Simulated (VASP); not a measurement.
# InSe2: results and run times by method

The system is a crystal of composition InSe2. A run at the PBE0 level (6 atoms, 3×3×3 k mesh) finished in 38 min in VASP, with 1 MPI rank on an AMD EPYC (Zen 5).

Starting cell: 6 atoms, space group P4/nmm, edges of 3.895, 3.895 and 9.626 Å, angles of 90°, 24.34 Å³ per atom. Relaxations of cell and atoms, run with VASP 6.6.1. Settings: a 10×10×4 k mesh; no spin polarisation.

| Method | Basis | Relaxed volume (Å³/atom) | Gap (eV) | Wall time | Hardware |
| --- | --- | --- | --- | --- | --- |
| PBE | PAW (In_d, Se), 500 eV | 24.52 | none | 20 min | 1 MPI rank, AMD EPYC 7R43 (Zen 3) |
| PBEsol | PAW (In_d, Se), 500 eV | 22.90 | none | 44 min | 1 MPI rank, AMD EPYC 7R43 (Zen 3) |
| r²SCAN | PAW (In_d, Se), 600 eV | 23.76 | none | 69 min | 1 MPI rank, AMD EPYC (Zen 5) |

No ratio to PBE is drawn for r²SCAN, since the runs differ in hardware and settings. The time of r²SCAN includes a first step with PBE, which took 2.8 min.

Another cell: 6 atoms, space group I4/mmm, edges of 4.604, 4.604 and 8.751 Å, angles of 74.7°, 74.7° and 90°, 28.70 Å³ per atom. Single point with forces and stress, computed with VASP 6.6.1. Settings: plane waves to 400 eV with PAW (In_d, Se); a 3×3×3 k mesh; no spin polarisation. PBE0 took 38 min with 1 MPI rank on an AMD EPYC (Zen 5). Result: no gap, pressure −9.7 GPa, largest force 1.303 eV/Å.

The forces show that the atoms are well away from equilibrium. The time of PBE0 includes a first step with PBE, which took 19 s.

Each step of the PBE0 run was launched with `mpirun -np 1 vasp_std > vasp.out`.

Times are wall-clock times, each measured once on a host shared with other jobs, which makes it rough. The 3×3×3 mesh is coarse, and a denser one would cost more. Results belong to these settings; their convergence is not shown here.
